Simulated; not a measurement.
# Li2NiCl4 at 2 levels of theory: results, times and hardware

The system is a crystal of composition Li2NiCl4. A run at the r²SCAN level (7 atoms, 12×12×4 k mesh) took 5.5 min, on 1 thread of an Intel Xeon 6975P-C (Granite Rapids).

Starting cell: 7 atoms, space group P3m1, edges of 3.771, 3.771 and 13.872 Å, angles of 90°, 90° and 120°, 24.40 Å³ per atom. Relaxation of cell and atoms, run with an electronic-structure code. Further output: populations. Settings: plane waves to 420 eV with PAW; a 12×12×4 k mesh; spin-polarised. PBE took 10 min on 1 thread of an Intel Xeon 6975P-C (Granite Rapids). Result: relaxed volume 22.72 Å³/atom, no gap, net moment 1.97 μB.

Another cell: 7 atoms, space group P3m1, edges of 3.833, 3.833 and 12.504 Å, angles of 90°, 90° and 120°, 22.72 Å³ per atom. Single point with forces, stress and populations, run with an electronic-structure code. Settings: plane waves to 500 eV with PAW; a 12×12×4 k mesh; spin-polarised. r²SCAN took 5.5 min on 1 thread of an Intel Xeon 6975P-C (Granite Rapids). Result: no gap, pressure −0.7 GPa, largest force 0.096 eV/Å, net moment 1.97 μB.

The r²SCAN run was launched with `dft run input.yaml --threads 1 --pin off --max-ram 2560MiB --backend cpu --events-out ev --progress --plain --runs-dir out`.

Each time is the wall time of a single run on a shared host, where other jobs can slow it. The times of the program are those of a development build of December 2026. With spin, its times can include a search for a lower state. Some runs may not have reached the lowest state. Results belong to these settings; their convergence is not shown here.
